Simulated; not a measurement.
# Timings for C3H21AlSi9: PBE, CCSD(T) and more

C3H21AlSi9 has 34 atoms, and is taken here as neutral and with spin multiplicity 1. A run at the CCSD(T)/def2-SVP level (274 basis functions) finished in 7.8 s, on one NVIDIA H100 GPU and 11 threads of an AMD EPYC 7R13 (Zen 3).

Neighbour distances include: Si–Si 2.35 to 2.38 Å, Al–Si 2.44 Å, Si–C 1.90 Å, Al–C 1.96 Å. Single points, run with an electronic-structure code. Each run used one NVIDIA H100 GPU and 11 threads of an AMD EPYC 7R13 (Zen 3).

| Method | Basis | Energy (hartree) | Dipole (D) | Wall time | Notes |
| --- | --- | --- | --- | --- | --- |
| LDA | def2-TZVPP | −2962.38907 | 2.50 | 5.0 s | also forces |
| PBE-D4 | def2-TZVPP | −2973.46222 | 2.51 | 7.2 s | also forces |
| B97M-V | def2-TZVPP | −2974.37331 | 2.63 | 8.5 s | also forces |
| r²SCAN-D4 | def2-TZVPP | −2974.75108 | 2.48 | 7.9 s | also forces |
| B3LYP-D4 | def2-TZVPP | −2975.35250 | 2.38 | 7.8 s | also forces |
| PBE0-D4 | def2-TZVPP | −2973.76885 | 2.43 | 8.3 s | also forces |
| ωB97M-V | def2-TZVPP | −2974.75205 | 2.45 | 8.1 s | also forces |
| PBE-QIDH | def2-TZVPP | −2972.83764 | – | 11 s |  |
| MP2 | def2-TZVPP | −2970.06223 | – | 6.8 s |  |
| CCSD(T) | def2-SVP (274 functions) | −2968.85879 | – | 7.8 s |  |

No ratio to PBE-D4/def2-TZVPP is drawn for the higher levels, because of different settings or a GPU on a shared host.

Each time is the wall time of a single run on a shared host, where other jobs can slow it. Other jobs may have used the GPU too. The times of the program are those of a development build of December 2026. Unless noted, its times include a search for a lower state from other starts. The results hold for the settings shown, and need not be converged.
